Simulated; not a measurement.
# C3H7FSeSi at 3 levels of theory: results, times and hardware

C3H7FSeSi (SMILES F[SiH2][Se]C1CC1) has 13 atoms, and is taken here as neutral and with spin multiplicity 1. A run at the CCSD(T)/def2-SVP level (141 basis functions) took 27 s, on 4 threads of an Arm Neoverse V1.

Neighbour distances include: Si–Se 2.27 Å, C–Se 1.96 Å, Si–F 1.63 Å, C–C 1.51 Å. Single points, run with an electronic-structure code. Each one ran with 4 threads of an Arm Neoverse V1.
- MP2 (def2-TZVPP, 312 functions; 18 frozen orbitals): 7.8 s; energy −2907.19648 hartree, correlation energy −1.15064 hartree
- CCSD(T) (def2-SVP, 141 functions; 18 frozen orbitals): 27 s; energy −2906.39463 hartree, correlation energy −1.00971 hartree

No cost ratio is given, since the runs differ in settings.

Another geometry was used too. Neighbour distances include: Si–Se 2.26 Å, C–Se 1.95 Å, Si–F 1.61 Å, C–C 1.49 to 1.50 Å. Single point, run with an electronic-structure code. Settings: def2-SVP (141 functions); no search from other starts. r²SCAN-D4 took 1.9 s on 4 threads of an Arm Neoverse V1. Result: energy −2908.76852 hartree.

The CCSD(T)/def2-SVP run was launched with `dft run input.yaml --threads 4 --pin off --max-ram 7830MiB --events-out events.jsonl --progress --plain --runs-dir runs`.

Each time is the wall time of a single run on a shared host, where other jobs can slow it. The program was a development build of December 2026, and later builds may differ in speed. Unless noted, its times include a search for a lower state from other starts. Results belong to these settings; their convergence is not shown here.
